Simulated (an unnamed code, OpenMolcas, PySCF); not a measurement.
# What CCSD(T) cost for C4H11N

C4H11N (SMILES CCNCC) has 16 atoms, and is taken here as neutral and with spin multiplicity 1. A run at the CCSD(T)/def2-TZVPP level (309 basis functions) needed 18 min in the unnamed code, on 4 threads of an Arm Neoverse V2.

Neighbour distances: C–N 1.45 Å, C–C 1.51 to 1.52 Å, N–H 1.01 Å, C–H 1.09 to 1.10 Å. Single points, run with the unnamed code. Each one ran with 4 threads of an Arm Neoverse V2.

| Method | Basis | Energy (hartree) | Correlation energy (hartree) | HOMO–LUMO gap (eV) | Dipole (D) | Wall time | Notes |
| --- | --- | --- | --- | --- | --- | --- | --- |
| BLYP-D4 | def2-TZVPP (309 functions) | −213.77378 | – | 5.14 | – | 2.8 s |  |
| revPBE-D4 | def2-TZVPP (309 functions) | −213.83867 | – | 5.29 | – | 2.7 s |  |
| B97M-V | def2-TZVPP (309 functions) | −213.86722 | – | 5.87 | – | 11 s |  |
| r²SCAN-D4 | def2-TZVPP (309 functions) | −213.74041 | – | 6.27 | 0.86 | 6.5 s | also forces |
| BHLYP-D4 | def2-TZVPP (309 functions) | −213.74682 | – | 9.43 | – | 3.9 s |  |
| HSE06-D4 | def2-TZVPP (309 functions) | −213.60539 | – | 6.69 | – | 3.6 s |  |
| PBE0-D4 | def2-TZVPP (309 functions) | −213.61939 | – | 7.47 | – | 3.5 s |  |
| B2PLYP | def2-TZVPP (309 functions) | −213.67149 | – | – | – | 7.5 s | 5 frozen orbitals |
| MP2 | def2-QZVPP (615 functions) | −213.39115 | −0.98308 | – | – | 47 s | 5 frozen orbitals |
| RPA@PBE | def2-TZVPP (309 functions) | −213.89982 | −1.55005 | – | – | 8.0 s | 5 frozen orbitals |
| CCSD(T) | def2-TZVPP (309 functions) | −213.41425 | −1.01666 | – | – | 18 min | 5 frozen orbitals |

On like hardware and at like settings, B2PLYP/def2-TZVPP took about 2.7 times as long as BLYP-D4/def2-TZVPP, RPA@PBE/def2-TZVPP about 2.9 times and CCSD(T)/def2-TZVPP about 380 times. No ratio to BLYP-D4/def2-TZVPP is drawn for r²SCAN-D4/def2-TZVPP or MP2/def2-QZVPP, since the runs differ in settings.

Another geometry was used too. Neighbour distances: C–N 1.45 Å, C–C 1.51 Å, N–H 1.01 Å, C–H 1.09 to 1.11 Å. NMR calculations, computed with PySCF 2.14.0 (with in-house routines). Settings: pcSseg-2 (334 functions); density fitting. Each run used 2 threads of an Intel Xeon Platinum 8488C (Sapphire Rapids).

| Method | Mean C shielding (ppm) | Mean H shielding (ppm) | HOMO–LUMO gap (eV) |
| --- | --- | --- | --- |
| KT3 | 147.9 | 30.00 | 4.94 |
| ωB97X-D | 152.0 | 30.09 | 10.63 |

Another geometry was used too. Neighbour distances: C–N 1.45 Å, C–C 1.51 to 1.52 Å, N–H 1.01 Å, C–H 1.09 to 1.10 Å. No bond of normal length joins C4H10N and H, which come within 1.97 Å. The geometry need not be a minimum. Single points, run with OpenMolcas 26.06. Settings: 6-31G* (92 functions). Each one ran with 1 thread of an Arm Neoverse V2.

| Method | Energy (hartree) | Correlation energy (hartree) | HOMO–LUMO gap (eV) | Dipole (D) | Notes |
| --- | --- | --- | --- | --- | --- |
| PBE | −213.37220 | – | 3.00 | 2.10 |  |
| r²SCAN | −213.52619 | – | 3.39 | 2.17 |  |
| HF | −212.17147 | – | 12.03 | 2.44 |  |
| PBE0 | −213.40307 | – | 5.27 | 2.10 |  |
| B2PLYP | −213.38695 | – | – | – | 5 frozen orbitals |
| MP2 | −212.86940 | −0.69794 | – | – | 5 frozen orbitals |

The CCSD(T)/def2-TZVPP run was launched with `dft run in.yaml --threads 4 --pin off --events-out ev --progress --plain --max-ram 10444MiB`.

Each time is the wall time of a single run on a shared host, where other jobs can slow it. The unnamed code was a development build of December 2026, and later builds may differ in speed. Unless noted, its times include a search for a lower state from other starts. The results hold for the settings shown, and need not be converged.
